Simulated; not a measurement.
# Rb2F: results and run times by method

Rb2F has 3 atoms, and is taken here with a charge of +1 and with spin multiplicity 3, which need not be its ground state. A run at the PBE0-D4/def2-TZVP level (97 basis functions) took 3.6 s, on 4 threads of an Arm Neoverse V2. Every run below took under ten seconds.

Neighbour distances: Rb–Rb 4.35 Å, Rb–F 2.49 Å. Single points, computed with an electronic-structure code. Settings: def2-TZVP (97 functions); unrestricted; no search from other starts; core potential. Hardware for each run: 4 threads of an Arm Neoverse V2.

| Method | Energy (hartree) | Wall time | Notes |
| --- | --- | --- | --- |
| PBE-D4 | −147.67550 | 3.9 s | started from an earlier run |
| r²SCAN-D4 | −147.76405 | 8.5 s | started from an earlier run |
| PBE0-D4 | −147.68128 | 3.6 s |  |

No ratio to PBE-D4 is drawn for r²SCAN-D4 or PBE0-D4, because of different settings or a start from an earlier run.

The PBE0-D4 run was launched with `dft run in.yaml --threads 4 --pin off --events-out ev --progress --plain --max-ram 3916MiB`.

Times are wall-clock times, each measured once on a host shared with other jobs, which makes it rough. The program was a development build of December 2026, and later builds may differ in speed. The results hold for the settings shown, and need not be converged.
